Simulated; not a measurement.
# LiSiNHF at 3 levels of theory: results, times and hardware

LiSiNHF has 5 atoms, and is taken here with a charge of +1 and with spin multiplicity 2. A run at the CCSD(T)/def2-TZVP level (119 basis functions) took 1.8 min, on 1 thread of an Intel Xeon at 2.5 GHz (Skylake/Cascade Lake). Every run below took under five minutes.

Neighbour distances include: Si–F 1.64 Å, Si–N 1.63 Å, Li–Si 2.65 Å, Li–F 1.92 Å. Single points, computed with an electronic-structure code. Settings: unrestricted. Hardware for each run: 1 thread of an Intel Xeon at 2.5 GHz (Skylake/Cascade Lake).

| Method | Basis | Energy (hartree) | Wall time | Notes |
| --- | --- | --- | --- | --- |
| r²SCAN-D4 | def2-SVP (60 functions) | −451.70020 | 6.6 s | no search from other starts |
| HF | STO-3G (25 functions) | −445.20281 | 2.5 s |  |

No ratio is drawn from the two times, since the runs differ in settings. ⟨S²⟩ of the unrestricted determinant reaches 0.96, against 0.75 for a pure spin state. A busy host probably lengthened the run of HF/STO-3G.

Another geometry was used too. Neighbour distances include: Si–F 1.68 Å, Si–N 1.65 Å, Li–Si 2.64 Å, Li–F 2.07 Å. Single point, computed with an electronic-structure code. Settings: def2-TZVP (119 functions); unrestricted. CCSD(T) (7 frozen orbitals) took 1.8 min on 1 thread of an Intel Xeon at 2.5 GHz (Skylake/Cascade Lake). Result: energy −451.38027 hartree, correlation energy −0.61252 hartree.

The CCSD(T)/def2-TZVP run was launched with `dft run input.yaml --threads 1 --pin off --max-ram 2610MiB --events-out events.jsonl --progress --plain --runs-dir runs`.

Times are wall-clock times, each measured once on a shared host, where other jobs can slow it. The program was a development build of December 2026, and later builds may differ in speed. Unless noted, its times include a search for a lower state from other starts. The results hold for the settings shown, and need not be converged.
